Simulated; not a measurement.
# C8H12Hf at 3 levels of theory: results, times and hardware

C8H12Hf has 21 atoms, and is taken here with a charge of +1 and with spin multiplicity 2. A run at the PBE0-D4/def2-TZVP level (360 basis functions) finished in 2.1 min, on 4 threads of an Arm Neoverse V2.

Neighbour distances: Hf–C 2.19 to 2.79 Å, C–C 1.34 Å, C–H 1.10 to 1.11 Å. Single points, run with an electronic-structure code. Settings: def2-TZVP (360 functions); unrestricted; no search from other starts; core potential. Each run used 4 threads of an Arm Neoverse V2.
- PBE-D4 (started from an earlier run): 16 s; energy −359.37788 hartree
- r²SCAN-D4 (started from an earlier run): 40 s; energy −359.60143 hartree
- PBE0-D4: 2.1 min; energy −359.36039 hartree

No ratio to PBE-D4 is drawn for r²SCAN-D4 or PBE0-D4, because of different settings or a start from an earlier run.

The PBE0-D4 run was launched with `dft run in.yaml --threads 4 --pin off --events-out ev --progress --plain --max-ram 4787MiB`.

Each time is the wall time of a single run on a host shared with other jobs, which makes it rough. The program was a development build of December 2026, and later builds may differ in speed. The results hold for the settings shown, and need not be converged.
